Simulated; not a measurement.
The cost of calculations on Ti3Tl

The system is a crystal of composition Ti3Tl. A relaxation of cell and atoms at the r²SCAN level (8 atoms, 8×8×8 k mesh) took 3.9 min, on 1 thread of a virtual AMD Turin (Zen 5). Every run below took under five minutes.

Starting cell: 8 atoms, space group Pm-3n, edges of 5.291 Å, angles of 90°, 18.52 Å³ per atom. Relaxations of cell and atoms, computed with an electronic-structure code. Further output: fields on a grid. Settings: an 8×8×8 k mesh; no spin polarisation.

Method  Basis        Relaxed volume (Å³/atom)  Gap (eV)  Wall time  Hardware
PBE     PAW, 420 eV  18.25                     none      61 s       1 thread, Intel Xeon 6975P-C (Granite Rapids)
r²SCAN  PAW, 500 eV  17.97                     none      3.9 min    1 thread, virtual AMD Turin (Zen 5)

No cost ratio is given, since the runs differ in hardware and settings.

The r²SCAN run was launched with:
    dft run input.yaml --threads 1 --pin off --max-ram 3072MiB --backend cpu --events-out ev --progress --plain --runs-dir out

Times are wall-clock times, each measured once on a shared host, where other jobs can slow it. The program was a development build of December 2026, and later builds may differ in speed. Results belong to these settings; their convergence is not shown here.
